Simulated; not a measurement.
# What PBE and B2PLYP cost for C16H36Si16

C16H36Si16 has 68 atoms, and is taken here with a charge of −1 and with spin multiplicity 2. A run at the B2PLYP/def2-SVP level (692 basis functions) needed 15 s, on one NVIDIA H100 GPU and 4 threads of an AMD EPYC 7R13 (Zen 3), building on an earlier run. Every run below took under a minute.

Neighbour distances: Si–C 1.89 to 1.92 Å, Si–H 1.51 Å, C–H 1.11 Å. Single points, computed with an electronic-structure code. Settings: def2-SVP (692 functions); unrestricted; no search from other starts; density fitting. Each one ran with one NVIDIA H100 GPU and 4 threads of an AMD EPYC 7R13 (Zen 3).

| Method | Energy (hartree) | Wall time | Notes |
| --- | --- | --- | --- |
| PBE-D4 | −5258.81562 | 10 s | started from an earlier run |
| PBE0-D4 | −5259.40835 | 16 s |  |
| B2PLYP | −5259.06992 | 15 s | 96 frozen orbitals; started from an earlier run |

No ratio to PBE-D4 is drawn for PBE0-D4 or B2PLYP, because of different settings or a start from an earlier run. The highest filled level lies above zero in at least one run, where the extra charge is then held only by the finite basis.

The B2PLYP run was launched with `dft run in.yaml --threads 4 --pin off --events-out ev --progress --plain --max-ram 46080MiB --backend cuda --devices 0, --max-vram 37GiB`.

Times are wall-clock times, each measured once on a shared host, where other jobs can slow it. Other jobs may have used the GPU too. The times of the program are those of a development build of December 2026. The results hold for the settings shown, and need not be converged.
